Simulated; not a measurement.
# CBFGa at 2 levels of theory: results, times and hardware

CBFGa has 4 atoms, and is taken here with a charge of +1 and with spin multiplicity 1. A run at the r²SCAN-D4/def2-SVP level (74 basis functions) took 4.2 s, on 1 thread of an Arm Neoverse N1. Every run below took under ten seconds.

Neighbour distances: C–F 1.36 Å, B–C 1.31 Å. No bond of normal length joins CBF and Ga, which come within 2.36 Å. Single points, run with an electronic-structure code. Each run used 1 thread of an Arm Neoverse N1.

| Method | Basis | Energy (hartree) | HOMO–LUMO gap (eV) | Wall time | Notes |
| --- | --- | --- | --- | --- | --- |
| r²SCAN-D4 | def2-SVP (74 functions) | −2086.63016 | 0.23 | 4.2 s | no search from other starts |
| HF | STO-3G (33 functions) | −2060.12465 | – | 8.4 s |  |

No ratio is drawn from the two times, since the runs differ in settings.

The r²SCAN-D4/def2-SVP run was launched with `dft run input.yaml --threads 1 --pin off --max-ram 2610MiB --events-out events.jsonl --progress --plain --runs-dir runs`.

Times are wall-clock times, each measured once on a shared host, where other jobs can slow it. The program was a development build of December 2026, and later builds may differ in speed. Unless noted, its times include a search for a lower state from other starts. The results hold for the settings shown, and need not be converged.
